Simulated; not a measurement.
# CH7O2PSi2 at 2 levels of theory: results, times and hardware

CH7O2PSi2 (SMILES P[SiH]1OC[SiH2]O1) has 13 atoms, and is taken here as neutral and with spin multiplicity 3, which need not be its ground state. A run at the PBE0/def2-SVPD level (194 basis functions) needed 29 s, on 4 threads of an Arm Neoverse V2.

Neighbour distances include: Si–P 2.26 Å, Si–O 1.68 Å, Si–C 1.93 Å, C–O 1.44 Å. Single point, computed with an electronic-structure code. Settings: def2-SVPD (194 functions); unrestricted. PBE0 took 29 s on 4 threads of an Arm Neoverse V2. Result: energy −1112.01564 hartree.

Another geometry was used too. Neighbour distances include: Si–P 2.22 Å, Si–O 1.62 to 1.65 Å, Si–C 1.92 Å, C–O 1.42 Å. Single point, run with an electronic-structure code. Settings: def2-SVP (131 functions); unrestricted; no search from other starts. r²SCAN-D4 took 5.4 s on 4 threads of an Arm Neoverse V2. Result: energy −1112.37978 hartree.

The PBE0/def2-SVPD run was launched with `dft run input.yaml --threads 4 --pin off --max-ram 7830MiB --events-out events.jsonl --progress --plain --runs-dir runs`.

Times are wall-clock times, each measured once on a host shared with other jobs, which makes it rough. The program was a development build of December 2026, and later builds may differ in speed. Unless noted, its times include a search for a lower state from other starts. The results hold for the settings shown, and need not be converged.
